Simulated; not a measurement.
# GeSi2H4F at 2 levels of theory: results, times and hardware

GeSi2H4F has 8 atoms, and is taken here with a charge of +1 and with spin multiplicity 1. A run at the r²SCAN-D4/def2-SVP level (102 basis functions) finished in 0.94 s, on 2 threads of an Intel Xeon 6975P-C (Granite Rapids). Every run below took under ten seconds.

Neighbour distances: Ge–Si 2.57 Å, Ge–F 1.80 Å, Si–Si 2.42 Å, Si–H 1.46 to 1.50 Å. Single points, computed with an electronic-structure code. Hardware for each run: 2 threads of an Intel Xeon 6975P-C (Granite Rapids).

| Method | Basis | Energy (hartree) | HOMO–LUMO gap (eV) | Wall time | Notes |
| --- | --- | --- | --- | --- | --- |
| r²SCAN-D4 | def2-SVP (102 functions) | −2757.30543 | 2.15 | 0.94 s | no search from other starts |
| HF | STO-3G (45 functions) | −2723.11049 | – | 0.16 s |  |

No cost ratio is given, since the runs differ in settings.

The r²SCAN-D4/def2-SVP run was launched with `dft run input.yaml --threads 2 --pin off --max-ram 4350MiB --events-out events.jsonl --progress --plain --runs-dir runs`.

Each time is the wall time of a single run on a host shared with other jobs, which makes it rough. The times of the program are those of a development build of December 2026. Unless noted, its times include a search for a lower state from other starts. The results hold for the settings shown, and need not be converged.
